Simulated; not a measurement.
Timings for B2SiH4F: r²SCAN, CCSD(T) and more

B2SiH4F (SMILES FBB[SiH2]) has 8 atoms, and is taken here as neutral and with spin multiplicity 2. A run at the CCSD(T)/def2-SVP level (80 basis functions) needed 15 s, on 1 thread of an Arm Neoverse V1.

Neighbour distances include: B–Si 1.93 Å, B–F 1.33 Å, B–B 1.68 Å, Si–H 1.49 Å. Single points, computed with an electronic-structure code. Settings: unrestricted. Hardware for each run: 1 thread of an Arm Neoverse V1.

Method   Basis                       Energy (hartree)  Correlation energy (hartree)  Dipole (D)  Wall time  Notes
PBE0     def2-TZVPD (193 functions)  −441.18021        –                             1.82        16 s       also forces
MP2      def2-TZVPP (191 functions)  −440.66628        −0.54723                      –           7.5 s      8 frozen orbitals
CCSD(T)  def2-SVP (80 functions)     −440.32497        −0.48845                      –           15 s       8 frozen orbitals

No ratio to PBE0/def2-TZVPD is drawn for MP2/def2-TZVPP or CCSD(T)/def2-SVP, since the runs differ in settings.

Another geometry was used too. Neighbour distances include: B–Si 1.89 Å, B–F 1.35 Å, B–B 1.65 Å, Si–H 1.48 Å. Single point, run with an electronic-structure code. Settings: def2-SVP (80 functions); unrestricted; no search from other starts. r²SCAN-D4 took 3.9 s on 1 thread of an Arm Neoverse V1. Result: energy −441.08068 hartree.

The CCSD(T)/def2-SVP run was launched with:
    dft run input.yaml --threads 1 --pin off --max-ram 2610MiB --events-out events.jsonl --progress --plain --runs-dir runs

Times are wall-clock times, each measured once on a shared host, where other jobs can slow it. The times of the program are those of a development build of December 2026. Unless noted, its times include a search for a lower state from other starts. The results hold for the settings shown, and need not be converged.
